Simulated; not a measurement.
# Timings for C2H4InNO: BLYP, CCSD(T) and more

C2H4InNO (SMILES C[O][InH][C]#N) has 9 atoms, and is taken here as neutral and with spin multiplicity 1. A run at the CCSD(T)/def2-TZVPP level (230 basis functions) took 2.1 min, on 4 threads of an Arm Neoverse V2. Every run below took under five minutes.

Neighbour distances include: In–O 1.96 Å, In–C 2.12 Å, C–O 1.41 Å, C–N 1.15 Å. Single points, computed with an electronic-structure code. Settings: core potential. Each run used 4 threads of an Arm Neoverse V2.

| Method | Basis | Energy (hartree) | Correlation energy (hartree) | HOMO–LUMO gap (eV) | Dipole (D) | Wall time | Notes |
| --- | --- | --- | --- | --- | --- | --- | --- |
| BLYP-D4 | def2-TZVPP (230 functions) | −398.70652 | – | 3.60 | – | 1.7 s |  |
| revPBE-D4 | def2-TZVPP (230 functions) | −398.79518 | – | 3.68 | – | 1.5 s |  |
| B97M-V | def2-TZVPP (230 functions) | −398.76099 | – | 4.00 | – | 7.0 s |  |
| r²SCAN-D4 | def2-TZVPP (230 functions) | −398.74477 | – | 4.10 | 3.09 | 3.5 s | also forces |
| CAM-B3LYP-D4 | def2-TZVPP (230 functions) | −398.68305 | – | 8.05 | – | 2.4 s |  |
| HSE06-D4 | def2-TZVPP (230 functions) | −398.53625 | – | 5.00 | – | 2.3 s |  |
| PBE0-D4 | def2-TZVPP (230 functions) | −398.54850 | – | 5.77 | – | 1.9 s |  |
| PBE-QIDH | def2-TZVPP (230 functions) | −398.31024 | – | – | – | 4.2 s | 8 frozen orbitals |
| MP2 | def2-QZVPP (430 functions) | −397.94080 | −1.27219 | – | – | 13 s | 8 frozen orbitals |
| RPA@PBE | def2-TZVPP (230 functions) | −398.16847 | −1.58057 | – | – | 8.0 s | 8 frozen orbitals |
| CCSD(T) | def2-TZVPP (230 functions) | −397.74465 | −1.08689 | – | – | 2.1 min | 8 frozen orbitals |

On like hardware and at like settings, PBE-QIDH/def2-TZVPP took about 2.5 times as long as BLYP-D4/def2-TZVPP, RPA@PBE/def2-TZVPP about 4.7 times and CCSD(T)/def2-TZVPP about 75 times. No ratio to BLYP-D4/def2-TZVPP is drawn for r²SCAN-D4/def2-TZVPP or MP2/def2-QZVPP, since the runs differ in settings.

The CCSD(T)/def2-TZVPP run was launched with `dft run in.yaml --threads 4 --pin off --events-out ev --progress --plain --max-ram 10444MiB`.

Each time is the wall time of a single run on a shared host, where other jobs can slow it. The times of the program are those of a development build of December 2026. Unless noted, its times include a search for a lower state from other starts. The results hold for the settings shown, and need not be converged.
